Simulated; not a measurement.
# Os3 at 10 levels of theory: results, times and hardware

Os3 has 3 atoms, and is taken here as neutral and with spin multiplicity 1. A run at the RPA@PBE/def2-TZVP level (120 basis functions) finished in 2.9 s, on 4 threads of an AMD EPYC 9R45 (Zen 5), building on an earlier run.

Neighbour distances: Os–Os 2.28 Å. Single points, run with an electronic-structure code. Settings: def2-TZVP (120 functions); core potential; started from an earlier run. Hardware for each run: 4 threads of an AMD EPYC 9R45 (Zen 5).

| Method | Energy (hartree) | Correlation energy (hartree) | HOMO–LUMO gap (eV) | Wall time | Notes |
| --- | --- | --- | --- | --- | --- |
| LDA | −271.54942 | – | 0.03 | 0.40 s | no search from other starts |
| PBE-D4 | −272.07223 | – | 0.11 | 0.50 s | no search from other starts |
| r²SCAN-D4 | −272.01362 | – | 0.40 | 0.90 s | no search from other starts |
| HF | −269.19881 | – | 7.59 | 0.95 s | no search from other starts |
| PBE0-D4 | −271.82811 | – | 2.33 | 1.4 s | also forces |
| ωB97M-V | −271.51770 | – | 6.26 | 8.0 s | no search from other starts |
| ωB97X-V | −271.66899 | – | 6.35 | 7.0 s | no search from other starts |
| B2PLYP | −271.45460 | – | – | 1.4 s | no frozen orbitals; no search from other starts |
| MP2 | −270.70811 | −1.50931 | – | 2.7 s | no frozen orbitals; no search from other starts |
| RPA@PBE | −270.99265 | −1.88645 | – | 2.9 s | no frozen orbitals; no search from other starts |

No ratio to PBE-D4 is drawn for the higher levels, because of different settings or a start from an earlier run.

The RPA@PBE run was launched with `dft run in.yaml --threads 4 --pin off --events-out ev --progress --plain --max-ram 3916MiB`.

Times are wall-clock times, each measured once on a shared host, where other jobs can slow it. The times of the program are those of a development build of December 2026. Unless noted, its times include a search for a lower state from other starts. Results belong to these settings; their convergence is not shown here.
